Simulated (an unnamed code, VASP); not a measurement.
# The cost of calculations on GaGeCl5

The system is a crystal of composition GaGeCl5. A relaxation of cell and atoms at the r²SCAN+rVV10 level (7 atoms, 6×6×4 k mesh) took 60 min in VASP, with 1 MPI rank on an Intel Xeon.

Starting cell: 7 atoms, space group P4/mmm, edges of 4.324, 4.324 and 7.338 Å, angles of 90°, 19.60 Å³ per atom. Relaxation of cell and atoms, run with VASP 6.6.1. Settings: plane waves to 550 eV with PAW (Cl, Ga_d, Ge_d); a 6×6×4 k mesh; no spin polarisation. r²SCAN+rVV10 took 60 min with 1 MPI rank on an Intel Xeon. Result: relaxed volume 20.10 Å³/atom, gap 0.10 eV.

The time of r²SCAN+rVV10 includes a first relaxation with PBE, which took 9.3 min.

Starting cell: 7 atoms, space group P1, edges of 4.230, 4.174 and 9.257 Å, angles of 90.8°, 89.9° and 90°, 23.34 Å³ per atom. Relaxation of cell and atoms, run with the unnamed code. Settings: plane waves to 420 eV with PAW; a 4×4×2 k mesh; no spin polarisation; PBEsol. Result: relaxed volume 29.87 Å³/atom, gap 1.94 eV.

Each step of the r²SCAN+rVV10 run was launched with `mpirun -np 1 vasp_std > vasp.out`.

Each time is the wall time of a single run on a host shared with other jobs, which makes it rough. The unnamed code was a development build of December 2026. Gaps are read on the k mesh, which can miss the band edges. The results hold for the settings shown, and need not be converged.
